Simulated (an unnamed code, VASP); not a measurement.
# Timings for Hf16S31: r²SCAN and HSE06

The system is a slab of composition Hf16S31. A run at the HSE06 level (47 atoms, 1×1×1 k mesh) finished in 35 min in VASP, on one NVIDIA H100 GPU and 4 MPI ranks on an AMD EPYC 7R13 (Zen 3).

Cell: 47 atoms, edges of 14.389, 14.389 and 18.000 Å, angles of 90°, 90° and 120°. Single points with forces and stress, computed with VASP 6.6.1. Settings: a 1×1×1 k mesh; no spin polarisation.
- r²SCAN (plane waves to 440 eV with PAW (Hf_pv, S)): 76 min with 1 MPI rank on an Intel Xeon; largest force 0.118 eV/Å
- HSE06 (plane waves to 400 eV with PAW (Hf_pv, S); PRECFOCK = Fast): 35 min on one NVIDIA H100 GPU and 4 MPI ranks on an AMD EPYC 7R13 (Zen 3); largest force 0.117 eV/Å

No ratio is drawn from the two times, since the runs differ in hardware and settings. The times of r²SCAN and HSE06 include a first step with PBE, which took 24 min and 4.4 min.

The cell is the same as above. Single point with forces, populations and analysis of states, computed with the unnamed code. Settings: plane waves to 500 eV with PAW; a 1×1×1 k mesh; no spin polarisation. r²SCAN result: gap 0.17 eV, largest force 0.149 eV/Å.

Each step of the HSE06 run was launched with `mpirun -np 4 vasp_gam > vasp.out`.

Times are wall-clock times, each measured once on a shared host, where other jobs can slow it. Other jobs may have used the GPU too. The unnamed code was a development build of December 2026. Gaps lie between the cell's highest filled and lowest empty level on the k mesh. The results hold for the settings shown, and need not be converged.
